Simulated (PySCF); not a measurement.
# C5H12Si at 2 levels of theory: results, times and hardware

C5H12Si (SMILES CCC1C[SiH2]C1) has 18 atoms, and is taken here as neutral and with spin multiplicity 1. An NMR calculation at the PBE0/pcSseg-1 level (169 basis functions) finished in 22 s in PySCF, on 1 thread of an Arm Neoverse V1.

Neighbour distances: Si–C 1.89 Å, C–C 1.52 to 1.56 Å, Si–H 1.50 Å, C–H 1.10 to 1.11 Å. NMR calculations, computed with PySCF 2.14.0 (with in-house routines). Settings: pcSseg-1 (169 functions); density fitting. Hardware for each run: 1 thread of an Arm Neoverse V1.

| Method | Mean C shielding (ppm) | Mean H shielding (ppm) | HOMO–LUMO gap (eV) | Wall time | Notes |
| --- | --- | --- | --- | --- | --- |
| KT3 | 155.4 | 29.55 | 6.44 | 32 s |  |
| PBE0 | 159.8 | 29.52 | 8.41 | 22 s | continuum solvent, water |

No ratio is drawn from the two times, since the runs differ in settings.

Each time is the wall time of a single run on a host shared with other jobs, which makes it rough. The results hold for the settings shown, and need not be converged.
